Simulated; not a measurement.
# The cost of calculations on AuGe7

The system is a crystal of composition AuGe7. A run at the r²SCAN level (8 atoms, 8×8×8 k mesh) took 2.0 min, on 4 threads of an Arm Neoverse V2.

Cell: 8 atoms, space group P-43m, edges of 5.798 Å, angles of 90°, 24.36 Å³ per atom. Single points with forces and stress, run with an electronic-structure code. Settings: no spin polarisation. Each one ran with 4 threads of an Arm Neoverse V2.
- PBE (plane waves to 420 eV with PAW; 4×4×4 mesh): 2.7 s; no gap, pressure 0.1 GPa, largest force 0.009 eV/Å
- r²SCAN (plane waves to 500 eV with PAW; 8×8×8 mesh; also bands on a path, DOS, Bader charges, populations and fields on a grid): 2.0 min; no gap, pressure −2.8 GPa, largest force 0.010 eV/Å

No ratio is drawn from the two times, since the runs differ in settings.

The r²SCAN run was launched with `dft run input.yaml --threads 4 --pin off --max-ram 8192MiB --backend cpu --events-out ev --progress --plain --runs-dir out`.

Times are wall-clock times, each measured once on a host shared with other jobs, which makes it rough. The program was a development build of December 2026, and later builds may differ in speed. Results belong to these settings; their convergence is not shown here.
